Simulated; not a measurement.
# SiHS2 at 6 levels of theory: results, times and hardware

SiHS2 (SMILES [SiH]1SS1) has 4 atoms, and is taken here as neutral and with spin multiplicity 2. A run at the CCSD(T)/def2-TZVPP level (140 basis functions) finished in 21 s, on 2 threads of an Arm Neoverse V1.

Neighbour distances: S–S 2.16 Å, Si–S 2.10 Å, Si–H 1.50 Å. Single points, computed with an electronic-structure code. Settings: def2-TZVPP (140 functions); unrestricted. Each one ran with 2 threads of an Arm Neoverse V1.
- PBE-D4: 5.5 s; energy −1086.01858 hartree
- r²SCAN-D4: 16 s; energy −1086.41988 hartree
- B3LYP-D4: 6.0 s; energy −1086.55325 hartree
- PBE0-D4: 4.2 s; energy −1086.10354 hartree
- ωB97M-V: 17 s; energy −1086.43143 hartree
- CCSD(T) (15 frozen orbitals): 21 s; energy −1085.09615 hartree, correlation energy −0.49836 hartree

No ratio to PBE-D4 is drawn for the higher levels, because of different settings or searches for a lower state.

The CCSD(T) run was launched with `dft run in.yaml --threads 2 --pin off --events-out ev --progress --plain --max-ram 4352MiB`.

Times are wall-clock times, each measured once on a host shared with other jobs, which makes it rough. The program was a development build of December 2026, and later builds may differ in speed. Unless noted, its times include a search for a lower state from other starts. Results belong to these settings; their convergence is not shown here.
